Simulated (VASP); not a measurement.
# Be8Se3S5 at 2 levels of theory: results, times and hardware

The system is a periodic cell of composition Be8Se3S5. A run at the HSE06 level (64 atoms, 1×1×1 k mesh) took 9.9 min in VASP, on one NVIDIA H100 GPU and 1 MPI rank on an AMD EPYC 7R13 (Zen 3).

Cell: 64 atoms, space group P1, edges of 9.894 Å, angles of 90°, 15.13 Å³ per atom. Single points with forces and stress, run with VASP 6.6.1. Settings: plane waves to 520 eV with PAW (Be, S, Se); no spin polarisation.
- PBEsol (1×1×1 shifted mesh; symmetry off): 12 min with 1 MPI rank on an Intel Xeon 6975P-C (Granite Rapids); gap 3.29 eV, pressure 0.2 GPa, largest force 0.070 eV/Å
- HSE06 (1×1×1 mesh; PRECFOCK = Fast; also fields on a grid): 9.9 min on one NVIDIA H100 GPU and 1 MPI rank on an AMD EPYC 7R13 (Zen 3); gap 3.55 eV, pressure 1.3 GPa, largest force 0.089 eV/Å

No cost ratio is given, since the runs differ in hardware and settings. The time of HSE06 includes a first step with PBE, which took 1.9 min. A busy host probably lengthened the run of HSE06.

Each step of the HSE06 run was launched with `mpirun -np 1 vasp_gam > vasp.out`.

Each time is the wall time of a single run on a host shared with other jobs, which makes it rough. Other jobs may have used the GPU too. Gaps are read on the k mesh, which can miss the band edges. Results belong to these settings; their convergence is not shown here.
